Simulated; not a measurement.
What PBE and PBE0 cost for C4H13NO

C4H13NO (SMILES C[N+](C)(C)C.[OH-]) has 19 atoms, and is taken here as neutral and with spin multiplicity 3, which need not be its ground state. A run at the PBE0-D4/def2-TZVP level (264 basis functions) needed 88 s, on 4 threads of an Arm Neoverse V2. Every run below took under five minutes.

Neighbour distances: C–N 1.48 to 1.51 Å, O–H 0.96 Å, C–H 1.10 to 1.14 Å. No bond of normal length joins C4H12N and HO, which come within 1.73 Å. Single points, run with an electronic-structure code. Settings: def2-TZVP (264 functions); unrestricted; no search from other starts. Hardware for each run: 4 threads of an Arm Neoverse V2.

Method   Energy (hartree)  Wall time  Notes
PBE-D4   −289.69887        22 s       started from an earlier run
PBE0-D4  −289.72090        88 s

No ratio is drawn from the two times, since the runs differ in settings.

The PBE0-D4 run was launched with:
    dft run in.yaml --threads 4 --pin off --events-out ev --progress --plain --max-ram 4787MiB

Each time is the wall time of a single run on a shared host, where other jobs can slow it. The program was a development build of December 2026, and later builds may differ in speed. The results hold for the settings shown, and need not be converged.
